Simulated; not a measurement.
# Ta24CuO60: results and run times by method

The system is a supercell of composition Ta24CuO60. A run at the r²SCAN level (85 atoms, 1×1×1 k mesh) needed 4.9 s, on one NVIDIA H100 GPU and 4 threads of an AMD EPYC 7R13 (Zen 3). Every run below took under ten seconds.

Cell: 85 atoms, edges of 13.272, 13.272 and 10.709 Å, angles of 90°, 90° and 50.9°, 17.22 Å³ per atom. Single points with forces, run with an electronic-structure code. Settings: spin-polarised; total moment held. Each run used one NVIDIA H100 GPU and 4 threads of an AMD EPYC 7R13 (Zen 3).
- PBEsol (plane waves to 420 eV with PAW (an earlier set); 1×1×1 shifted mesh): 3.7 s; gap 0.07 eV, largest force 0.057 eV/Å, net moment 1.00 μB
- r²SCAN (plane waves to 500 eV with PAW (an earlier set); 1×1×1 mesh): 4.9 s; gap 0.02 eV, largest force 0.186 eV/Å, net moment 1.00 μB

No cost ratio is given, since the runs differ in settings.

Each time is the wall time of a single run on a host shared with other jobs, which makes it rough. Other jobs may have used the GPU too. The program was a development build of December 2026, and later builds may differ in speed. With spin, its times can include a search for a lower state. Gaps lie between the cell's highest filled and lowest empty level on the k mesh. Results belong to these settings; their convergence is not shown here.
